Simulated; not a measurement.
# What PBE and CCSD(T) cost for CH5BF2Si

CH5BF2Si (SMILES CB[SiH](F)F) has 10 atoms, and is taken here as neutral and with spin multiplicity 1. A run at the CCSD(T)/def2-TZVPP level (236 basis functions) took 1.8 min, on 4 threads of an Arm Neoverse V1. Every run below took under five minutes.

Neighbour distances include: Si–F 1.60 Å, B–Si 2.02 Å, B–C 1.55 Å, Si–H 1.49 Å. Single points, run with an electronic-structure code. Each run used 4 threads of an Arm Neoverse V1.

| Method | Basis | Energy (hartree) | Correlation energy (hartree) | HOMO–LUMO gap (eV) | Dipole (D) | Wall time | Notes |
| --- | --- | --- | --- | --- | --- | --- | --- |
| PBE-D4 | def2-TZVPP (236 functions) | −554.93567 | – | 3.53 | 2.23 | 2.1 s | also forces |
| r²SCAN-D4 | def2-TZVPP (236 functions) | −555.22755 | – | 4.13 | 2.25 | 3.9 s | also forces |
| B3LYP-D4 | def2-TZVPP (236 functions) | −555.42092 | – | 5.46 | 2.29 | 3.7 s | also forces |
| PBE0-D4 | def2-TZVPP (236 functions) | −554.98093 | – | 5.83 | – | 2.2 s |  |
| ωB97X-V | def2-TZVPP (236 functions) | −555.24894 | – | 10.44 | – | 6.5 s |  |
| B2PLYP | def2-TZVPP (236 functions) | −555.08987 | – | – | – | 4.3 s | 9 frozen orbitals |
| MP2 | def2-QZVPP (448 functions) | −554.50847 | −0.96411 | – | – | 16 s | 9 frozen orbitals |
| CCSD(T) | def2-TZVPP (236 functions) | −554.47670 | −0.95456 | – | – | 1.8 min | 9 frozen orbitals |

On like hardware and at like settings, r²SCAN-D4/def2-TZVPP took about 1.9 times as long as PBE-D4/def2-TZVPP, and B3LYP-D4/def2-TZVPP about 1.8 times. No ratio to PBE-D4/def2-TZVPP is drawn for the other higher levels, since the runs differ in settings.

The CCSD(T)/def2-TZVPP run was launched with `dft run in.yaml --threads 4 --pin off --events-out ev --progress --plain --max-ram 10444MiB`.

Times are wall-clock times, each measured once on a host shared with other jobs, which makes it rough. The program was a development build of December 2026, and later builds may differ in speed. Unless noted, its times include a search for a lower state from other starts. Results belong to these settings; their convergence is not shown here.
